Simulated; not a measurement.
# Timings for RbGe3Si3: PBE and r²SCAN

The system is a crystal of composition RbGe3Si3. A run at the r²SCAN level (14 atoms, 6×6×6 k mesh) needed 77 s, on 4 threads of an Intel Xeon Platinum 8259CL (Cascade Lake).

Cell: 14 atoms, space group Pm-3n, edges of 6.983 Å, angles of 90°, 24.32 Å³ per atom. Single points with forces and stress, computed with an electronic-structure code. Settings: no spin polarisation. Each one ran with 4 threads of an Intel Xeon Platinum 8259CL (Cascade Lake).

| Method | Basis | k mesh | Gap (eV) | Pressure (GPa) | Wall time | Notes |
| --- | --- | --- | --- | --- | --- | --- |
| PBE | PAW, 420 eV | 4×4×4 | none | 0.0 | 6.5 s |  |
| r²SCAN | PAW, 500 eV | 6×6×6 | none | −1.7 | 77 s | also bands on a path, DOS, populations and fields on a grid |

No ratio is drawn from the two times, since the runs differ in settings.

The r²SCAN run was launched with `dft run input.yaml --threads 4 --pin off --max-ram 8192MiB --backend cpu --events-out ev --progress --plain --runs-dir out`.

Times are wall-clock times, each measured once on a shared host, where other jobs can slow it. The program was a development build of December 2026, and later builds may differ in speed. Results belong to these settings; their convergence is not shown here.
